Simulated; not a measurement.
# Timings for MnH6O3Cl3: PBE, RPA@PBE and more

MnH6O3Cl3 has 13 atoms, and is taken here with a charge of −1 and with spin multiplicity 6, which need not be its ground state. A run at the RPA@PBE/def2-SVPD level (232 basis functions) finished in 20 s, on 4 threads of an Arm Neoverse V1, building on an earlier run. Every run below took under a minute.

Neighbour distances: Mn–Cl 2.49 Å, Mn–O 2.35 Å, O–H 0.97 Å. Single points, run with an electronic-structure code. Settings: unrestricted; no search from other starts; started from an earlier run. Each run used 4 threads of an Arm Neoverse V1.
- PBE-D4 (def2-SVP, 157 functions; also forces): 5.5 s; energy −2759.40975 hartree
- r²SCAN-D4 (def2-SVP, 157 functions): 12 s; energy −2760.26568 hartree
- PBE0-D4 (def2-SVP, 157 functions): 5.0 s; energy −2759.57625 hartree
- MP2 (def2-SVPD, 232 functions; 23 frozen orbitals): 14 s; energy −2757.43812 hartree, correlation energy −1.37052 hartree
- RPA@PBE (def2-SVPD, 232 functions; 23 frozen orbitals): 20 s; energy −2758.09027 hartree, correlation energy −2.13884 hartree

No ratio to PBE-D4/def2-SVP is drawn for the higher levels, since the runs differ in settings.

The RPA@PBE/def2-SVPD run was launched with `dft run in.yaml --threads 4 --pin off --events-out ev --progress --plain --max-ram 4787MiB`.

Times are wall-clock times, each measured once on a host shared with other jobs, which makes it rough. The times of the program are those of a development build of December 2026. The results hold for the settings shown, and need not be converged.
